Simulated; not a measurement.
# Timings for AuCl2: PBE, PBE0 and more

AuCl2 has 3 atoms, and is taken here with a charge of +1 and with spin multiplicity 3, which need not be its ground state. A run at the PBE0-D4/def2-TZVP level (114 basis functions) took 14 s, on 4 threads of an Arm Neoverse V1. Every run below took under a minute.

Neighbour distances: Au–Cl 2.20 Å. Single points, run with an electronic-structure code. Settings: def2-TZVP (114 functions); unrestricted; no search from other starts; core potential. Hardware for each run: 4 threads of an Arm Neoverse V1.
- PBE-D4 (started from an earlier run): 1.4 s; energy −1055.49992 hartree
- r²SCAN-D4 (started from an earlier run): 4.4 s; energy −1055.81994 hartree
- PBE0-D4: 14 s; energy −1055.49720 hartree

No ratio to PBE-D4 is drawn for r²SCAN-D4 or PBE0-D4, because of different settings or a start from an earlier run.

The PBE0-D4 run was launched with `dft run in.yaml --threads 4 --pin off --events-out ev --progress --plain --max-ram 3916MiB`.

Times are wall-clock times, each measured once on a shared host, where other jobs can slow it. The program was a development build of December 2026, and later builds may differ in speed. Results belong to these settings; their convergence is not shown here.
